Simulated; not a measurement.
# What PBEsol and r²SCAN cost for Cu4In4Se7S

The system is a periodic cell of composition Cu4In4Se7S. A run at the r²SCAN level (64 atoms, 1×1×1 shifted k mesh) finished in 11 s, on one NVIDIA H100 GPU and 4 threads of an AMD EPYC 7R13 (Zen 3). Every run below took under a minute.

Cell: 64 atoms, space group P1, edges of 11.454, 11.450 and 11.528 Å, angles of 90°, 23.62 Å³ per atom. Single point with forces, populations and analysis of states, computed with an electronic-structure code. Settings: plane waves to 500 eV with PAW; a 1×1×1 shifted k mesh; no spin polarisation; symmetry off. r²SCAN took 11 s on one NVIDIA H100 GPU and 4 threads of an AMD EPYC 7R13 (Zen 3). Result: gap 1.16 eV, largest force 0.206 eV/Å.

Starting cell: 64 atoms, space group P1, edges of 11.458, 11.458 and 11.530 Å, angles of 90°, 23.65 Å³ per atom. Relaxation of the atoms and part of the cell, run with an electronic-structure code. Further output: populations and fields on a grid. Settings: plane waves to 420 eV with PAW; a 1×1×1 shifted k mesh; no spin polarisation; symmetry off. PBEsol took 22 s on one NVIDIA H100 GPU and 4 threads of an AMD EPYC 7R13 (Zen 3). Result: relaxed volume 23.62 Å³/atom, gap 0.89 eV.

The r²SCAN run was launched with `dft run in.yaml --threads 4 --pin off --max-ram 42750MiB --runs-dir r --events-out ev --progress --plain --backend cuda --devices 0, --max-vram 37GiB`.

Each time is the wall time of a single run on a host shared with other jobs, which makes it rough. Other jobs may have used the GPU too. The times of the program are those of a development build of December 2026. Gaps are read on the k mesh, which can miss the band edges. Results belong to these settings; their convergence is not shown here.
